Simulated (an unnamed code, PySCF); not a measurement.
# How long does CCSD(T) take for Si4H9OF?

Si4H9OF (SMILES F[SiH]([SiH3])[SiH2]O[SiH3]) has 15 atoms, and is taken here as neutral and with spin multiplicity 1. A run at the CCSD(T)/def2-SVP level (145 basis functions) finished in 20 s in the unnamed code, on 4 threads of an Arm Neoverse V1.

Neighbour distances: Si–Si 2.36 Å, Si–F 1.65 Å, Si–O 1.68 Å, Si–H 1.50 to 1.51 Å. Single points, run with the unnamed code. Hardware for each run: 4 threads of an Arm Neoverse V1.
- MP2 (def2-TZVPP, 356 functions; 22 frozen orbitals): 9.9 s; energy −1336.51531 hartree, correlation energy −0.98000 hartree
- CCSD(T) (def2-SVP, 145 functions; 22 frozen orbitals): 20 s; energy −1335.74896 hartree, correlation energy −0.86217 hartree

No ratio is drawn from the two times, since the runs differ in settings.

Another geometry was used too. Neighbour distances: Si–Si 2.30 to 2.32 Å, Si–F 1.63 Å, Si–O 1.62 to 1.63 Å, Si–H 1.46 to 1.47 Å. NMR calculation with field gradients and fields on a grid, computed with PySCF 2.14.0 (with in-house routines). Settings: pcSseg-1 (175 functions); density fitting; PBE0. Result: mean H shielding 26.88 ppm, HOMO–LUMO gap 6.48 eV.

Another geometry was used too. Neighbour distances: Si–Si 2.30 to 2.32 Å, Si–F 1.64 Å, Si–O 1.62 to 1.63 Å, Si–H 1.46 to 1.48 Å. Single point, run with the unnamed code. Settings: def2-SVP (145 functions); no search from other starts. r²SCAN-D4 took 2.2 s on 4 threads of an Arm Neoverse V1. Result: energy −1337.85523 hartree.

The CCSD(T)/def2-SVP run was launched with `dft run input.yaml --threads 4 --pin off --max-ram 7830MiB --events-out events.jsonl --progress --plain --runs-dir runs`.

Each time is the wall time of a single run on a shared host, where other jobs can slow it. The times of the unnamed code are those of a development build of December 2026. Unless noted, its times include a search for a lower state from other starts. The results hold for the settings shown, and need not be converged.
